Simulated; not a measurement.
# Timings for PO2: PBE, full CI and more

PO2 (SMILES O=[P+]=O) has 3 atoms, and is taken here with a charge of +1 and with spin multiplicity 3, which need not be its ground state. A run at the full CI/STO-3G level (19 basis functions) took 3.6 s, on 1 thread of an Arm Neoverse V1. Every run below took under a minute.

Neighbour distances: P–O 1.41 Å. Single points, run with an electronic-structure code. Settings: STO-3G (19 functions); unrestricted. Each one ran with 1 thread of an Arm Neoverse V1.

| Method | Energy (hartree) | Correlation energy (hartree) | Wall time | Notes |
| --- | --- | --- | --- | --- |
| PBE | −484.98475 | – | 11 s |  |
| SVWN5 | −482.93674 | – | 5.7 s |  |
| HF | −484.06296 | – | 0.95 s |  |
| B3LYP | −485.27157 | – | 16 s |  |
| PBE0 | −485.02125 | – | 15 s |  |
| ωB97X | −485.23899 | – | 35 s |  |
| B2PLYP | −484.96532 | – | 37 s | 7 frozen orbitals |
| MP2 | −484.19180 | −0.12884 | 0.74 s | 7 frozen orbitals |
| RPA@PBE | −484.33584 | −0.34083 | 13 s | 7 frozen orbitals |
| CCSD(T) | −484.24935 | −0.18639 | 1.0 s | 7 frozen orbitals |
| full CI | −484.25239 | – | 3.6 s | 7 frozen orbitals |

No ratio to PBE is drawn for the higher levels, because of different settings or searches for a lower state. ⟨S²⟩ of the unrestricted determinant reaches 2.34, against 2.00 for a pure spin state. MP2 gives 69 % of the correlation energy of CCSD(T). The T1 diagnostic reaches 0.060, so coupled cluster is less dependable here than usual.

The full CI run was launched with `dft run molecule.yaml --threads 1 --pin off --max-ram 2610MiB --events-out events.jsonl --progress --plain --runs-dir runs`.

Times are wall-clock times, each measured once on a host shared with other jobs, which makes it rough. The program was a development build of December 2026, and later builds may differ in speed. Unless noted, its times include a search for a lower state from other starts. Results belong to these settings; their convergence is not shown here.
